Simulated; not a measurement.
# Timings for Si2H2ClF2: r²SCAN, CCSD(T) and more

Si2H2ClF2 (SMILES F[Si](F)([SiH2])Cl) has 7 atoms, and is taken here as neutral and with spin multiplicity 2. A run at the CCSD(T)/def2-SVP level (92 basis functions) took 12 s, on 2 threads of an Intel Xeon Platinum 8375C (Ice Lake).

Neighbour distances: Si–Cl 2.06 Å, Si–Si 2.32 Å, Si–F 1.60 Å, Si–H 1.49 Å. Single points, computed with an electronic-structure code. Settings: unrestricted. Each one ran with 2 threads of an Intel Xeon Platinum 8375C (Ice Lake).
- PBE0 (def2-TZVPD, 230 functions; also forces): 9.3 s; energy −1239.75733 hartree, dipole 2.17 D
- MP2 (def2-TZVPP, 216 functions; 17 frozen orbitals): 5.1 s; energy −1238.59047 hartree, correlation energy −0.89858 hartree
- CCSD(T) (def2-SVP, 92 functions; 17 frozen orbitals): 12 s; energy −1237.77872 hartree, correlation energy −0.72284 hartree

No ratio to PBE0/def2-TZVPD is drawn for MP2/def2-TZVPP or CCSD(T)/def2-SVP, since the runs differ in settings.

Another geometry was used too. Neighbour distances: Si–Cl 2.01 Å, Si–Si 2.26 Å, Si–F 1.61 Å, Si–H 1.46 Å. Single point, computed with an electronic-structure code. Settings: def2-SVP (92 functions); unrestricted; no search from other starts. r²SCAN-D4 took 2.3 s on 2 threads of an Intel Xeon Platinum 8375C (Ice Lake). Result: energy −1239.54917 hartree.

The CCSD(T)/def2-SVP run was launched with `dft run input.yaml --threads 2 --pin off --max-ram 4350MiB --events-out events.jsonl --progress --plain --runs-dir runs`.

Times are wall-clock times, each measured once on a host shared with other jobs, which makes it rough. The program was a development build of December 2026, and later builds may differ in speed. Unless noted, its times include a search for a lower state from other starts. Results belong to these settings; their convergence is not shown here.
